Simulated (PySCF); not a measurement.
Timings for C3H8AlCl3S: mPW1PW91 and PBE0

C3H8AlCl3S (SMILES C[S+](C)[AlH2-][C](Cl)(Cl)Cl) has 16 atoms, and is taken here as neutral and with spin multiplicity 1. An NMR calculation at the PBE0/pcSseg-1 level (211 basis functions) finished in 44 s in PySCF, on 1 thread of an Arm Neoverse V1. Every run below took under a minute.

Neighbour distances include: Al–S 2.45 Å, C–Cl 1.79 to 1.80 Å, C–S 1.80 to 1.81 Å, Al–C 2.01 Å. NMR calculations, run with PySCF 2.14.0 (with in-house routines). Settings: pcSseg-1 (211 functions); density fitting. Each one ran with 1 thread of an Arm Neoverse V1.

Method    Mean C shielding (ppm)  Mean H shielding (ppm)  HOMO–LUMO gap (eV)  Wall time  Notes
PBE0      130.2                   28.57                   6.85                44 s       also field gradients
mPW1PW91  129.2                   28.63                   6.87                40 s

No cost ratio is given, since the runs differ in settings.

Times are wall-clock times, each measured once on a shared host, where other jobs can slow it. Results belong to these settings; their convergence is not shown here.
